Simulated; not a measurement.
# How long does r²SCAN take for C5H9ClO?

C5H9ClO (SMILES CCC=C(Cl)CO) has 16 atoms, and is taken here as neutral and with spin multiplicity 1. A run at the r²SCAN-D4/def2-SVP level (147 basis functions) finished in 2.0 s, on 4 threads of an Arm Neoverse V2.

Neighbour distances include: C–Cl 1.75 Å, C–O 1.40 Å, C–C 1.32 to 1.53 Å, O–H 0.97 Å. Single points, run with an electronic-structure code. Hardware for each run: 4 threads of an Arm Neoverse V2.

| Method | Basis | Energy (hartree) | Wall time | Notes |
| --- | --- | --- | --- | --- |
| r²SCAN-D4 | def2-SVP (147 functions) | −730.81237 | 2.0 s | no search from other starts |
| HF | STO-3G (48 functions) | −720.65098 | 0.18 s |  |

No ratio is drawn from the two times, since the runs differ in settings.

The r²SCAN-D4/def2-SVP run was launched with `dft run input.yaml --threads 4 --pin off --max-ram 7830MiB --events-out events.jsonl --progress --plain --runs-dir runs`.

Each time is the wall time of a single run on a shared host, where other jobs can slow it. The times of the program are those of a development build of December 2026. Unless noted, its times include a search for a lower state from other starts. Results belong to these settings; their convergence is not shown here.
